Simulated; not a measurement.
# The cost of calculations on Nb2Br10

Nb2Br10 has 12 atoms, and is taken here as neutral and with spin multiplicity 1. A run at the r²SCAN-D4/def2-SVP level (382 basis functions) finished in 53 s, on 4 threads of an Arm Neoverse V1, building on an earlier run. Every run below took under a minute.

Neighbour distances: Nb–Br 2.44 to 2.75 Å. Single points, run with an electronic-structure code. Settings: no search from other starts. Hardware for each run: 4 threads of an Arm Neoverse V1.
- PBE-D4 (def2-SVP, 382 functions; core potential; started from an earlier run; also forces): 19 s; energy −25849.21157 hartree, HOMO–LUMO gap 1.69 eV
- r²SCAN-D4 (def2-SVP, 382 functions; core potential; started from an earlier run): 53 s; energy −25852.99256 hartree, HOMO–LUMO gap 1.93 eV
- HF (STO-3G, 234 functions): 39 s; energy −32879.50546 hartree, HOMO–LUMO gap 9.40 eV

No ratio to PBE-D4/def2-SVP is drawn for r²SCAN-D4/def2-SVP, since the runs differ in settings.

The r²SCAN-D4/def2-SVP run was launched with `dft run in.yaml --threads 4 --pin off --events-out ev --progress --plain --max-ram 6963MiB`.

Times are wall-clock times, each measured once on a host shared with other jobs, which makes it rough. The program was a development build of December 2026, and later builds may differ in speed. Results belong to these settings; their convergence is not shown here.
